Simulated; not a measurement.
# Cu3Sn: results and run times by method

The system is a crystal of composition Cu3Sn. A run at the HSE06 level (8 atoms, 6×6×4 k mesh) took 41 s, on 8 threads of an Intel Xeon Platinum 8488C (Sapphire Rapids). Every run below took under five minutes.

Cell: 8 atoms, space group P6_3/mmc, edges of 5.482, 5.482 and 4.250 Å, angles of 90°, 90° and 120°, 13.83 Å³ per atom. Single points with forces and stress, computed with an electronic-structure code. Settings: no spin polarisation.

| Method | Basis | k mesh | Gap (eV) | Pressure (GPa) | Largest force (eV/Å) | Wall time | Hardware |
| --- | --- | --- | --- | --- | --- | --- | --- |
| PBEsol | PAW (an earlier set), 420 eV | 3×3×4 | none | 0.6 | 0.065 | 1.6 s | 3 threads, Intel Xeon at 2.3 GHz |
| r²SCAN | PAW (an earlier set), 500 eV | 9×9×8 | none | 2.2 | 0.012 | 28 s | 4 threads, Intel Xeon Platinum 8259CL (Cascade Lake) |
| HSE06 | PAW (an earlier set), 420 eV | 6×6×4 | none | 5.2 | 0.142 | 41 s | 8 threads, Intel Xeon Platinum 8488C (Sapphire Rapids) |

No ratio to PBEsol is drawn for r²SCAN or HSE06, since the runs differ in hardware and settings.

Starting cell: 8 atoms, space group P6_3/mmc, edges of 5.507, 5.507 and 4.273 Å, angles of 90°, 90° and 120°, 14.03 Å³ per atom. Relaxations of cell and atoms, run with an electronic-structure code. Settings: a 9×9×8 k mesh; no spin polarisation.

| Method | Basis | Relaxed volume (Å³/atom) | Gap (eV) | Wall time | Hardware | Notes |
| --- | --- | --- | --- | --- | --- | --- |
| PBE | PAW (an earlier set), 420 eV | 14.61 | none | 1.7 min | 4 threads, AMD EPYC 7R43 (Zen 3) |  |
| r²SCAN | PAW (an earlier set), 500 eV | 14.06 | none | 88 s | 4 threads, Intel Xeon Platinum 8375C (Ice Lake) | also fields on a grid |

No ratio is drawn from the two times, since the runs differ in hardware and settings.

The HSE06 run was launched with `dft run input.yaml --threads 8 --pin off --max-ram 22528MiB --backend cpu --events-out ev --progress --plain --runs-dir out`.

Each time is the wall time of a single run on a shared host, where other jobs can slow it. The program was a development build of December 2026, and later builds may differ in speed. Results belong to these settings; their convergence is not shown here.
